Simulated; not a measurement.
# Nb3BiN3: results and run times by method

The system is a crystal of composition Nb3BiN3. A run at the r²SCAN level (7 atoms, 12×12×4 k mesh) took 71 s, on 1 thread of an Arm Neoverse V2. Every run below took under five minutes.

Starting cell: 7 atoms, space group P3m1, edges of 3.225, 3.225 and 11.948 Å, angles of 90°, 90° and 120°, 15.37 Å³ per atom. Relaxation of cell and atoms, computed with an electronic-structure code. Settings: plane waves to 420 eV with PAW; a 6×6×2 k mesh; no spin polarisation. PBE took 33 s on 1 thread of an Arm Neoverse V2. Result: relaxed volume 15.28 Å³/atom, no gap.

Another cell: 7 atoms, space group P3m1, edges of 3.206, 3.206 and 12.085 Å, angles of 90°, 90° and 120°, 15.37 Å³ per atom. Single point with forces and stress, computed with an electronic-structure code. Settings: plane waves to 500 eV with PAW; a 12×12×4 k mesh; no spin polarisation. r²SCAN took 71 s on 1 thread of an Arm Neoverse V2. Result: no gap, pressure −1.9 GPa, largest force 0.253 eV/Å.

The r²SCAN run was launched with `dft run input.yaml --threads 1 --pin off --max-ram 2560MiB --backend cpu --events-out ev --progress --plain --runs-dir out`.

Each time is the wall time of a single run on a shared host, where other jobs can slow it. The program was a development build of December 2026, and later builds may differ in speed. The results hold for the settings shown, and need not be converged.
